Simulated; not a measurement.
# C13H17LaN2: results and run times by method

C13H17LaN2 has 33 atoms, and is taken here as neutral and with spin multiplicity 1. A run at the CCSD(T)/def2-SVP level (327 basis functions) finished in 30 s, on one NVIDIA H100 GPU and 2 threads of an AMD EPYC 7R13 (Zen 3), building on an earlier run.

Neighbour distances include: La–N 2.52 Å, La–C 2.84 to 2.89 Å, C–N 1.33 to 1.44 Å, C–C 1.42 Å. Single points, computed with an electronic-structure code. Settings: no search from other starts; core potential; started from an earlier run. Each run used one NVIDIA H100 GPU and 2 threads of an AMD EPYC 7R13 (Zen 3).

| Method | Basis | Energy (hartree) | Correlation energy (hartree) | HOMO–LUMO gap (eV) | Dipole (D) | Wall time | Notes |
| --- | --- | --- | --- | --- | --- | --- | --- |
| PBE-D4 | def2-SVP (327 functions) | −645.63929 | – | 2.89 | – | 3.4 s |  |
| r²SCAN-D4 | def2-TZVP (607 functions) | −646.71205 | – | 3.27 | 1.48 | 7.5 s | density fitting; also forces |
| B3LYP-D4 | def2-TZVP (607 functions) | −647.11362 | – | 4.36 | 1.55 | 7.5 s | density fitting; also forces |
| PBE0-D4 | def2-SVP (327 functions) | −645.68806 | – | 4.80 | – | 2.7 s |  |
| MP2 | def2-TZVP (607 functions) | −645.29372 | −2.75083 | – | – | 4.7 s | 15 frozen orbitals |
| RPA@PBE | def2-TZVP (607 functions) | −646.69695 | −4.30381 | – | – | 8.0 s | 15 frozen orbitals |
| CCSD(T) | def2-SVP (327 functions) | −644.36623 | −2.48409 | – | – | 30 s | 15 frozen orbitals |

No ratio to PBE-D4/def2-SVP is drawn for the higher levels, because of different settings or a start from an earlier run.

Another geometry was used too. Neighbour distances include: La–N 2.47 to 2.69 Å, La–C 2.69 to 3.01 Å, C–N 1.26 to 1.68 Å, C–C 1.36 to 1.62 Å. The geometry need not be a minimum. Single point with forces, computed with an electronic-structure code. Settings: def2-mTZVP (369 functions); core potential. B2GP-PLYP (15 frozen orbitals) took 34 s on one NVIDIA H100 GPU and 2 threads of an AMD EPYC 7R13 (Zen 3). Result: energy −645.41264 hartree.

The CCSD(T)/def2-SVP run was launched with `dft run in.yaml --threads 2 --pin off --events-out ev --progress --plain --max-ram 22528MiB --backend cuda --devices 0, --max-vram 18GiB`.

Each time is the wall time of a single run on a host shared with other jobs, which makes it rough. Other jobs may have used the GPU too. The program was a development build of December 2026, and later builds may differ in speed. Unless noted, its times include a search for a lower state from other starts. The results hold for the settings shown, and need not be converged.
